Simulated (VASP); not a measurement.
# How long does r²SCAN take for MgAg3?

The system is a crystal of composition MgAg3. A run at the r²SCAN level (4 atoms, 7×7×7 k mesh) took 57 s in VASP, with 1 MPI rank on an Intel Xeon 6975P-C (Granite Rapids).

Cell: 4 atoms, space group Pm-3m, edges of 4.109 Å, angles of 90°, 17.34 Å³ per atom. Single points, run with VASP 6.6.1. Settings: plane waves to 520 eV with PAW (Ag, Mg); no spin polarisation.

| Method | k mesh | Gap (eV) | Pressure (GPa) | Wall time | Hardware | Notes |
| --- | --- | --- | --- | --- | --- | --- |
| PBE | 10×10×10 | none | 3.2 | 24 s | 1 MPI rank, Intel Xeon 6975P-C (Granite Rapids) |  |
| PBEsol | 10×10×10 | none | −2.1 | 64 s | 1 MPI rank, Intel Xeon Platinum 8375C (Ice Lake) | also field gradients |
| r²SCAN | 7×7×7 | none | 0.5 | 57 s | 1 MPI rank, Intel Xeon 6975P-C (Granite Rapids) |  |

No ratio to PBE is drawn for r²SCAN, since the runs differ in settings.

The starting cell is the same as above. Relaxation of cell and atoms, run with VASP 6.6.1. Settings: plane waves to 600 eV with PAW (Ag, Mg); a 7×7×7 k mesh; no spin polarisation. r²SCAN+rVV10 took 4.8 min with 1 MPI rank on an Intel Xeon 6975P-C (Granite Rapids). Result: relaxed volume 17.18 Å³/atom, no gap.

The r²SCAN run was launched with `mpirun -np 1 vasp_std > vasp.out`.

Times are wall-clock times, each measured once on a shared host, where other jobs can slow it. Results belong to these settings; their convergence is not shown here.
